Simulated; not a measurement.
# CNaOSi: results and run times by method

CNaOSi (SMILES O=[Si]=[C][Na]) has 4 atoms, and is taken here as neutral and with spin multiplicity 2. A run at the r²SCAN-D4/def2-SVP level (61 basis functions) finished in 6.9 s, on 1 thread of an Arm Neoverse N1.

Neighbour distances: Si–O 1.51 Å, Si–C 1.75 Å, Na–C 2.31 Å. Single points, computed with an electronic-structure code. Settings: unrestricted. Each run used 1 thread of an Arm Neoverse N1.
- r²SCAN-D4 (def2-SVP, 61 functions; no search from other starts): 6.9 s; energy −564.63438 hartree
- HF (STO-3G, 28 functions): 1.5 s; energy −556.44402 hartree

No ratio is drawn from the two times, since the runs differ in settings. ⟨S²⟩ of the unrestricted determinant reaches 1.82, against 0.75 for a pure spin state.

The r²SCAN-D4/def2-SVP run was launched with `dft run input.yaml --threads 1 --pin off --max-ram 2610MiB --events-out events.jsonl --progress --plain --runs-dir runs`.

Times are wall-clock times, each measured once on a shared host, where other jobs can slow it. The program was a development build of December 2026, and later builds may differ in speed. Unless noted, its times include a search for a lower state from other starts. Results belong to these settings; their convergence is not shown here.
